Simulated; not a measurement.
# Timings for C5H6F2OS: HF and r²SCAN

C5H6F2OS (SMILES FCC=COC(=S)CF) has 15 atoms, and is taken here as neutral and with spin multiplicity 1. A run at the r²SCAN-D4/def2-SVP level (160 basis functions) took 2.5 s, on 4 threads of an Arm Neoverse V1. Every run below took under ten seconds.

Neighbour distances include: C–S 1.63 Å, C–F 1.37 Å, C–O 1.32 to 1.37 Å, C–C 1.33 to 1.51 Å. Single points, run with an electronic-structure code. Each one ran with 4 threads of an Arm Neoverse V1.

| Method | Basis | Energy (hartree) | Wall time | Notes |
| --- | --- | --- | --- | --- |
| r²SCAN-D4 | def2-SVP (160 functions) | −866.43713 | 2.5 s | no search from other starts |
| HF | STO-3G (55 functions) | −853.51490 | 0.33 s |  |

No ratio is drawn from the two times, since the runs differ in settings.

The r²SCAN-D4/def2-SVP run was launched with `dft run input.yaml --threads 4 --pin off --max-ram 7830MiB --events-out events.jsonl --progress --plain --runs-dir runs`.

Times are wall-clock times, each measured once on a shared host, where other jobs can slow it. The program was a development build of December 2026, and later builds may differ in speed. Unless noted, its times include a search for a lower state from other starts. Results belong to these settings; their convergence is not shown here.
